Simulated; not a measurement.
The cost of calculations on LaAs

The system is a crystal of composition LaAs. A run at the r²SCAN-D4+U level (2 atoms, 7×7×8 k mesh) needed 32 s, on 2 threads of an Intel Xeon Platinum 8488C (Sapphire Rapids). Every run below took under a minute.

Cell: 2 atoms, space group Cm, edges of 3.901, 3.901 and 3.389 Å, angles of 90°, 25.79 Å³ per atom. Single points with forces and stress, run with an electronic-structure code. Settings: a 7×7×8 k mesh; no spin polarisation.

Method       Basis        Gap (eV)  Pressure (GPa)  Largest force (eV/Å)  Wall time  Hardware                                                Notes
PBE          PAW, 420 eV  none      0.1             0.159                 8.1 s      2 threads, Arm Neoverse V2
r²SCAN-D4+U  PAW, 500 eV  none      1.0             0.159                 32 s       2 threads, Intel Xeon Platinum 8488C (Sapphire Rapids)  U = 5 eV on La; also DOS

No ratio is drawn from the two times, since the runs differ in hardware and settings.

The r²SCAN-D4+U run was launched with:
    dft run input.yaml --threads 2 --pin off --max-ram 5632MiB --backend cpu --events-out ev --progress --plain --runs-dir out

Times are wall-clock times, each measured once on a shared host, where other jobs can slow it. The program was a development build of December 2026, and later builds may differ in speed. Some runs may not have reached the lowest state. The results hold for the settings shown, and need not be converged.
